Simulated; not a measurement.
What PBE and PBE0 cost for Pt4

Pt4 has 4 atoms, and is taken here as neutral and with spin multiplicity 3, which need not be its ground state. A run at the PBE0-D4/def2-TZVPD level (172 basis functions) finished in 31 s, on 4 threads of an Arm Neoverse V2. Every run below took under a minute.

Neighbour distances: Pt–Pt 2.53 to 2.56 Å. Single points, run with an electronic-structure code. Settings: def2-TZVPD (172 functions); unrestricted; no search from other starts; core potential. Each run used 4 threads of an Arm Neoverse V2.

Method     Energy (hartree)  Wall time  Notes
PBE-D4     −477.60326        9.5 s      started from an earlier run
r²SCAN-D4  −477.60538        19 s       started from an earlier run
PBE0-D4    −477.34258        31 s

No ratio to PBE-D4 is drawn for r²SCAN-D4 or PBE0-D4, because of different settings or a start from an earlier run. ⟨S²⟩ of the unrestricted determinant reaches 2.57, against 2.00 for a pure spin state.

The PBE0-D4 run was launched with:
    dft run in.yaml --threads 4 --pin off --events-out ev --progress --plain --max-ram 3916MiB

Times are wall-clock times, each measured once on a shared host, where other jobs can slow it. The program was a development build of December 2026, and later builds may differ in speed. Results belong to these settings; their convergence is not shown here.
